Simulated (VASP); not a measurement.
# Timings for Ga4Si4As4: PBEsol and HSE06

The system is an interface cell of composition Ga4Si4As4. A run at the HSE06 level (12 atoms, 4×3×1 k mesh) needed 11 min in VASP, with 4 MPI ranks on an Intel Xeon Platinum 8375C (Ice Lake).

Cell: 12 atoms, edges of 3.842, 5.433 and 12.053 Å, angles of 90°. Single points with forces and stress, computed with VASP 6.6.1. Settings: plane waves to 400 eV with PAW (As, Ga_d, Si); no spin polarisation.
- PBEsol (6×4×2 mesh): 2.5 min with 1 MPI rank on an AMD EPYC (Zen 5); gap 0.38 eV, largest force 0.030 eV/Å
- HSE06 (4×3×1 mesh; PRECFOCK = Fast): 11 min with 4 MPI ranks on an Intel Xeon Platinum 8375C (Ice Lake); gap 1.11 eV, largest force 0.112 eV/Å

No ratio is drawn from the two times, since the runs differ in hardware and settings. The time of HSE06 includes a first step with PBE, which took 34 s.

Each step of the HSE06 run was launched with `mpirun -np 4 vasp_std > vasp.out`.

Times are wall-clock times, each measured once on a host shared with other jobs, which makes it rough. Gaps lie between the cell's highest filled and lowest empty level on the k mesh. Results belong to these settings; their convergence is not shown here.
